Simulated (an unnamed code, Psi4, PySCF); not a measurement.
# C2HN: results and run times by method

C2HN (SMILES [CH]C#N) has 4 atoms, and is taken here as neutral and with spin multiplicity 3, which need not be its ground state.

Neighbour distances: C–N 1.20 Å, C–C 1.27 Å, C–H 1.05 Å. Single points, run with the unnamed code. Settings: STO-3G (16 functions); unrestricted.

| Method | Energy (hartree) | Correlation energy (hartree) | Wall time | Hardware | Notes |
| --- | --- | --- | --- | --- | --- |
| BLYP | −129.66586 | – | 1.2 s | 1 thread, Arm Neoverse V1 |  |
| PBE | −129.56389 | – | 1.2 s | 1 thread, Arm Neoverse V1 |  |
| r²SCAN | −129.67198 | – | 3.3 s | 1 thread, Arm Neoverse V1 |  |
| HF | −129.02062 | – | 0.10 s | 1 thread, Intel Xeon Platinum 8375C (Ice Lake) |  |
| B3LYP | −129.71562 | – | 1.4 s | 1 thread, Arm Neoverse V1 |  |
| HSE06 | −129.57595 | – | 1.7 s | 1 thread, Arm Neoverse V1 |  |
| ωB97M-V | −129.71140 | – | 17 s | 1 thread, Arm Neoverse V1 |  |
| B2PLYP | −129.52878 | – | 1.5 s | 1 thread, Arm Neoverse V1 | 3 frozen orbitals |
| MP2 | −129.12749 | −0.10687 | 0.10 s | 1 thread, Arm Neoverse V1 | 3 frozen orbitals |
| RPA@PBE | −129.24664 | −0.27035 | 1.5 s | 1 thread, Arm Neoverse V1 | 3 frozen orbitals |
| CCSD(T) | −129.18301 | −0.16239 | 0.22 s | 1 thread, Arm Neoverse V1 | 3 frozen orbitals |
| CCSDT | −129.18340 | −0.16277 | 0.97 s | 1 thread, Arm Neoverse V1 | 3 frozen orbitals |
| CCSDT(Q) | −129.18418 | −0.16355 | 1.3 s | 1 thread, Arm Neoverse V1 | 3 frozen orbitals |
| CCSDTQ | −129.18458 | −0.16396 | 50 s | 1 thread, Arm Neoverse V1 | 3 frozen orbitals |
| full CI | −129.18461 | – | 18 s | 1 thread, Arm Neoverse V1 | 3 frozen orbitals |

No ratio to PBE is drawn for the higher levels, because of different settings or searches for a lower state. ⟨S²⟩ of the unrestricted determinant reaches 2.44, against 2.00 for a pure spin state. CCSDTQ lies 1.57 millihartree below CCSD(T).

The geometry is the same as above. Single points, computed with PySCF 2.14.0. Settings: STO-3G (16 functions); unrestricted. Hardware for each run: 1 thread of an Arm Neoverse V1.

| Method | Energy (hartree) | Correlation energy (hartree) | Dipole (D) | Notes |
| --- | --- | --- | --- | --- |
| PBE | −129.56389 | – | 2.65 |  |
| r²SCAN | −129.67198 | – | 2.72 |  |
| PBE0 | −129.58306 | – | 2.70 |  |
| B2PLYP | −129.52878 | – | – | 3 frozen orbitals |
| MP2 | −129.12749 | −0.10687 | – | 3 frozen orbitals |
| CISD | −129.16549 | −0.14486 | – | 3 frozen orbitals |
| CCSD(T) | −129.18301 | −0.16239 | – | 3 frozen orbitals |
| CCSDT | −129.18340 | −0.16277 | – | 3 frozen orbitals |

⟨S²⟩ of the unrestricted determinant reaches 2.44, against 2.00 for a pure spin state. CCSDT lies 0.39 millihartree below CCSD(T).

Neighbour distances at the start: C–N 1.19 Å, C–C 1.30 Å, C–H 1.07 Å. Geometry optimisations, run with the unnamed code. Settings: def2-TZVPP (107 functions); unrestricted. Each one ran with 2 threads of a virtual AMD Turin (Zen 5).

| Method | Energy (hartree) | Dipole (D) | Wall time | Notes |
| --- | --- | --- | --- | --- |
| PBE-D4 | −131.31276 | 3.08 | 12 s |  |
| r²SCAN-D4 | −131.40166 | 3.15 | 19 s |  |
| B3LYP-D4 | −131.47716 | 3.16 | 15 s |  |
| B2PLYP | −131.36127 | – | 56 s | 3 frozen orbitals |

No ratio to PBE-D4 is drawn for r²SCAN-D4, B3LYP-D4 or B2PLYP, because of possibly different numbers of steps.

Neighbour distances: C–N 1.20 Å, C–C 1.27 Å, C–H 1.05 Å. Single points, computed with Psi4 1.11. Settings: unrestricted.

| Method | Basis | Energy (hartree) | Correlation energy (hartree) | Dipole (D) | Hardware | Notes |
| --- | --- | --- | --- | --- | --- | --- |
| BP86 | 6-311+G** (72 functions) | −131.45494 | – | 3.24 | 1 thread, Intel Xeon 6975P-C (Granite Rapids) | also forces |
| HF | def2-TZVPP (107 functions) | −130.72590 | – | 3.20 | 1 thread, Intel Xeon Platinum 8259CL (Cascade Lake) |  |
| M05-2X-D3(0) | Sadlej-LPol-ds (121 functions) | −131.44970 | – | 3.38 | 1 thread, Intel Xeon Platinum 8259CL (Cascade Lake) |  |
| MP2 | def2-TZVPP (107 functions) | −131.12444 | −0.39854 | – | 1 thread, Intel Xeon Platinum 8259CL (Cascade Lake) | 3 frozen orbitals |
| MP3 | def2-SVPD (68 functions) | −130.93466 | −0.35835 | – | 1 thread, Intel Xeon 6975P-C (Granite Rapids) | 3 frozen orbitals; fitted SCF |

No ratio to BP86/6-311+G** is drawn for M05-2X-D3(0)/Sadlej-LPol-ds, MP2/def2-TZVPP or MP3/def2-SVPD, since the runs differ in hardware or settings. ⟨S²⟩ of the unrestricted determinant reaches 2.35, against 2.00 for a pure spin state.

The MP3/def2-SVPD run was launched with `psi4 calc.inp calc.out -n 1`.

Each time is the wall time of a single run on a shared host, where other jobs can slow it. The unnamed code was a development build of December 2026, and later builds may differ in speed. Unless noted, its times include a search for a lower state from other starts. The results hold for the settings shown, and need not be converged.
